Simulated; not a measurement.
# Timings for BaTe3: PBEsol and r²SCAN

The system is a crystal of composition BaTe3. A relaxation of cell and atoms at the r²SCAN+rVV10 level (8 atoms, 6×6×4 k mesh) needed 82 s, on 4 threads of an Arm Neoverse V1.

Starting cell: 8 atoms, space group P6_3/mmc, edges of 6.788, 6.788 and 6.332 Å, angles of 90°, 90° and 120°, 31.59 Å³ per atom. Relaxation of cell and atoms, run with an electronic-structure code. Further output: fields on a grid. Settings: plane waves to 500 eV with PAW; a 6×6×4 k mesh; no spin polarisation. r²SCAN+rVV10 took 82 s on 4 threads of an Arm Neoverse V1. Result: relaxed volume 33.31 Å³/atom, no gap.

Starting cell: 8 atoms, space group P6_3/mmc, edges of 7.485, 7.485 and 6.031 Å, angles of 90°, 90° and 120°, 36.58 Å³ per atom. Relaxation of cell and atoms, computed with an electronic-structure code. Further output: fields on a grid. Settings: plane waves to 420 eV with PAW; a 6×6×4 k mesh; no spin polarisation. PBEsol took 57 s on 4 threads of an Arm Neoverse V1. Result: relaxed volume 31.59 Å³/atom, no gap.

The r²SCAN+rVV10 run was launched with `dft run input.yaml --threads 4 --pin off --max-ram 4608MiB --backend cpu --events-out ev --progress --plain --runs-dir out`.

Times are wall-clock times, each measured once on a host shared with other jobs, which makes it rough. The times of the program are those of a development build of December 2026. Results belong to these settings; their convergence is not shown here.
